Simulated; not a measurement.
# What PBE and r²SCAN cost for LiPt3

The system is a crystal of composition LiPt3. A relaxation of cell and atoms at the r²SCAN level (4 atoms, 12×12×12 k mesh) took 1.7 min, on 1 thread of an Arm Neoverse V1. Every run below took under five minutes.

Starting cell: 4 atoms, space group Pm-3m, edges of 3.885 Å, angles of 90°, 14.66 Å³ per atom. Relaxations of cell and atoms, computed with an electronic-structure code. Settings: a 12×12×12 k mesh; no spin polarisation.
- PBE (plane waves to 420 eV with PAW): 32 s on 1 thread of an Arm Neoverse V2; relaxed volume 14.61 Å³/atom, no gap
- r²SCAN (plane waves to 500 eV with PAW): 1.7 min on 1 thread of an Arm Neoverse V1; relaxed volume 14.27 Å³/atom, no gap

No ratio is drawn from the two times, since the runs differ in hardware and settings.

The r²SCAN run was launched with `dft run input.yaml --threads 1 --pin off --max-ram 2560MiB --backend cpu --events-out ev --progress --plain --runs-dir out`.

Each time is the wall time of a single run on a shared host, where other jobs can slow it. The times of the program are those of a development build of December 2026. The results hold for the settings shown, and need not be converged.
